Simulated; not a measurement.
# How long does CCSD(T) take for Si2H4S?

Si2H4S has 7 atoms, and is taken here as neutral and with spin multiplicity 1. A run at the CCSD(T)/def2-TZVPP level (182 basis functions) finished in 30 s, on 2 threads of an Arm Neoverse V1. Every run below took under a minute.

Neighbour distances: Si–S 2.25 to 2.40 Å, Si–Si 2.32 Å, S–H 1.34 Å, Si–H 1.49 to 1.53 Å. Single points, run with an electronic-structure code. Settings: def2-TZVPP (182 functions). Each one ran with 2 threads of an Arm Neoverse V1.

| Method | Energy (hartree) | Correlation energy (hartree) | HOMO–LUMO gap (eV) | Wall time | Notes |
| --- | --- | --- | --- | --- | --- |
| PBE-D4 | −979.12479 | – | – | 2.3 s |  |
| r²SCAN-D4 | −979.50693 | – | – | 4.9 s |  |
| B3LYP-D4 | −979.65862 | – | – | 3.0 s |  |
| PBE0-D4 | −979.21051 | – | 5.45 | 3.4 s |  |
| ωB97M-V | −979.51479 | – | – | 11 s |  |
| CCSD(T) | −978.21372 | −0.49433 | – | 30 s | 15 frozen orbitals |

On like hardware and at like settings, r²SCAN-D4 took about 2.1 times as long as PBE-D4, ωB97M-V about 4.5 times and CCSD(T) about 13 times.

The CCSD(T) run was launched with `dft run in.yaml --threads 2 --pin off --events-out ev --progress --plain --max-ram 4352MiB`.

Each time is the wall time of a single run on a host shared with other jobs, which makes it rough. The program was a development build of December 2026, and later builds may differ in speed. Unless noted, its times include a search for a lower state from other starts. The results hold for the settings shown, and need not be converged.
